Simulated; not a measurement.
# The cost of calculations on C4H8CuFS

C4H8CuFS has 15 atoms, and is taken here with a charge of −1 and with spin multiplicity 2. A run at the PBE0-D4/def2-TZVPD level (354 basis functions) needed 65 s, on 4 threads of an Arm Neoverse V1. Every run below took under five minutes.

Neighbour distances include: Cu–S 2.15 Å, Cu–F 1.75 Å, C–S 1.86 to 1.88 Å, C–C 1.52 to 1.53 Å. Single points, run with an electronic-structure code. Settings: def2-TZVPD (354 functions); unrestricted; no search from other starts. Hardware for each run: 4 threads of an Arm Neoverse V1.

| Method | Energy (hartree) | Wall time | Notes |
| --- | --- | --- | --- |
| PBE-D4 | −2295.26878 | 36 s | started from an earlier run |
| PBE0-D4 | −2295.30520 | 65 s |  |

No ratio is drawn from the two times, since the runs differ in settings. The highest filled level lies above zero in at least one run, where the extra charge is then held only by the finite basis.

The PBE0-D4 run was launched with `dft run in.yaml --threads 4 --pin off --events-out ev --progress --plain --max-ram 4787MiB`.

Each time is the wall time of a single run on a shared host, where other jobs can slow it. The times of the program are those of a development build of December 2026. Results belong to these settings; their convergence is not shown here.
